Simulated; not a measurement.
# Mg4H8 at 3 levels of theory: results, times and hardware

Mg4H8 has 12 atoms, and is taken here with a charge of +1 and with spin multiplicity 2. A run at the PBE0-D4/def2-TZVP level (176 basis functions) needed 4.5 s, on 4 threads of an AMD EPYC 7B13 (Zen 3), building on an earlier run.

Neighbour distances: Mg–Mg 2.83 to 2.98 Å, Mg–H 1.71 to 2.09 Å. Single points, computed with an electronic-structure code. Settings: def2-TZVP (176 functions); unrestricted; no search from other starts; started from an earlier run. Each one ran with 4 threads of an AMD EPYC 7B13 (Zen 3).

| Method | Energy (hartree) | Wall time |
| --- | --- | --- |
| PBE-D4 | −804.28619 | 2.7 s |
| r²SCAN-D4 | −804.69625 | 6.0 s |
| PBE0-D4 | −804.35981 | 4.5 s |

No ratio to PBE-D4 is drawn for r²SCAN-D4 or PBE0-D4, because of a start from an earlier run.

The PBE0-D4 run was launched with `dft run in.yaml --threads 4 --pin off --events-out ev --progress --plain --max-ram 3916MiB`.

Each time is the wall time of a single run on a host shared with other jobs, which makes it rough. The program was a development build of December 2026, and later builds may differ in speed. The results hold for the settings shown, and need not be converged.
